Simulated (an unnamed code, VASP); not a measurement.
# The cost of calculations on CaHI

The system is a crystal of composition CaHI. A relaxation of cell and atoms at the r²SCAN+rVV10 level (6 atoms, 6×6×4 k mesh) took 23 min in VASP, with 1 MPI rank on an AMD EPYC (Zen 5).

Starting cell: 6 atoms, space group P6_3/mmc, edges of 4.695, 4.695 and 6.986 Å, angles of 90°, 90° and 120°, 22.22 Å³ per atom. Relaxation of cell and atoms, run with VASP 6.6.1. Settings: plane waves to 550 eV with PAW (Ca_sv, H, I); a 6×6×4 k mesh; no spin polarisation. r²SCAN+rVV10 took 23 min with 1 MPI rank on an AMD EPYC (Zen 5). Result: relaxed volume 22.99 Å³/atom, gap 0.43 eV.

The time of r²SCAN+rVV10 includes a first relaxation with PBE, which took 2.9 min.

Starting cell: 6 atoms, space group P1, edges of 4.711, 4.686 and 7.094 Å, angles of 89.5°, 89.5° and 120.7°, 22.44 Å³ per atom. Relaxation of cell and atoms, run with the unnamed code. Settings: plane waves to 420 eV with PAW; a 6×6×4 k mesh; no spin polarisation; PBEsol. Result: relaxed volume 21.25 Å³/atom, gap 2.62 eV.

Each step of the r²SCAN+rVV10 run was launched with `mpirun -np 1 vasp_std > vasp.out`.

Each time is the wall time of a single run on a shared host, where other jobs can slow it. The unnamed code was a development build of December 2026. Gaps are read on the k mesh, which can miss the band edges. Results belong to these settings; their convergence is not shown here.
